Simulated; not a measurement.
# C2H6BSi at 6 levels of theory: results, times and hardware

C2H6BSi has 10 atoms, and is taken here with a charge of +1 and with spin multiplicity 1. A run at the CCSD(T)/def2-TZVPP level (219 basis functions) took 64 s, on 2 threads of an Arm Neoverse V1. Every run below took under five minutes.

Neighbour distances include: Si–C 2.06 Å, B–Si 1.92 Å, C–C 1.57 Å, B–C 1.50 to 1.69 Å. Single points, computed with an electronic-structure code. Settings: def2-TZVPP (219 functions). Each one ran with 2 threads of an Arm Neoverse V1.

| Method | Energy (hartree) | Correlation energy (hartree) | HOMO–LUMO gap (eV) | Wall time | Notes |
| --- | --- | --- | --- | --- | --- |
| PBE-D4 | −393.58656 | – | – | 2.5 s |  |
| r²SCAN-D4 | −393.78486 | – | – | 5.5 s |  |
| B3LYP-D4 | −393.91422 | – | – | 3.2 s |  |
| PBE0-D4 | −393.63044 | – | 6.27 | 3.5 s |  |
| ωB97M-V | −393.80242 | – | – | 11 s |  |
| CCSD(T) | −393.18071 | −0.61752 | – | 64 s | 8 frozen orbitals |

On like hardware and at like settings, r²SCAN-D4 took about 2.2 times as long as PBE-D4, ωB97M-V about 4.5 times and CCSD(T) about 26 times.

The CCSD(T) run was launched with `dft run in.yaml --threads 2 --pin off --events-out ev --progress --plain --max-ram 4352MiB`.

Each time is the wall time of a single run on a shared host, where other jobs can slow it. The program was a development build of December 2026, and later builds may differ in speed. Unless noted, its times include a search for a lower state from other starts. The results hold for the settings shown, and need not be converged.
